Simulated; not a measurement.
# Timings for C3H3F: PBE, CCSD(T) and more

C3H3F (SMILES CC#CF) has 7 atoms, and is taken here as neutral and with spin multiplicity 1. A run at the CCSD(T)/def2-TZVPP level (166 basis functions) took 20 s, on 2 threads of an Intel Xeon Platinum 8223CL.

Neighbour distances: C–F 1.28 Å, C–C 1.19 to 1.45 Å, C–H 1.09 Å. Single points, computed with an electronic-structure code. Settings: def2-TZVPP (166 functions). Hardware for each run: 2 threads of an Intel Xeon Platinum 8223CL.
- PBE-D4: 1.2 s; energy −215.71136 hartree
- r²SCAN-D4: 2.1 s; energy −215.84028 hartree
- B3LYP-D4: 1.6 s; energy −215.96623 hartree
- PBE0-D4: 1.6 s; energy −215.71825 hartree, HOMO–LUMO gap 8.97 eV
- ωB97M-V: 4.1 s; energy −215.87991 hartree
- CCSD(T) (4 frozen orbitals): 20 s; energy −215.54610 hartree, correlation energy −0.76638 hartree

At the same numerical settings on the same kind of machine, r²SCAN-D4 took about 1.7 times as long as PBE-D4, ωB97M-V about 3.2 times and CCSD(T) about 16 times.

The CCSD(T) run was launched with `dft run in.yaml --threads 2 --pin off --events-out ev --progress --plain --max-ram 4352MiB`.

Each time is the wall time of a single run on a host shared with other jobs, which makes it rough. The program was a development build of December 2026, and later builds may differ in speed. Unless noted, its times include a search for a lower state from other starts. The results hold for the settings shown, and need not be converged.
